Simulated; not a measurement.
# WS2: results and run times by method

The system is a crystal of composition WS2. A relaxation of cell and atoms at the r²SCAN level (6 atoms, 4×4×4 k mesh) finished in 2.0 min, on 1 thread of an Intel Xeon 6975P-C (Granite Rapids).

Starting cell: 6 atoms, space group P4_2/nmc, edges of 4.343, 4.343 and 6.252 Å, angles of 90°, 19.65 Å³ per atom. Relaxations of cell and atoms, computed with an electronic-structure code. Further output: populations. Settings: a 4×4×4 k mesh; spin-polarised.

| Method | Basis | Relaxed volume (Å³/atom) | Gap (eV) | Net moment (μB) | Wall time | Hardware |
| --- | --- | --- | --- | --- | --- | --- |
| PBE | PAW, 420 eV | 17.29 | none | 2.75 | 1.8 min | 1 thread, Intel Xeon Platinum 8259CL (Cascade Lake) |
| r²SCAN | PAW, 500 eV | 17.45 | none | 3.69 | 2.0 min | 1 thread, Intel Xeon 6975P-C (Granite Rapids) |

No ratio is drawn from the two times, since the runs differ in hardware and settings.

The r²SCAN run was launched with `dft run input.yaml --threads 1 --pin off --max-ram 2560MiB --backend cpu --events-out ev --progress --plain --runs-dir out`.

Times are wall-clock times, each measured once on a shared host, where other jobs can slow it. The times of the program are those of a development build of December 2026. Some runs may not have reached the lowest state. The results hold for the settings shown, and need not be converged.
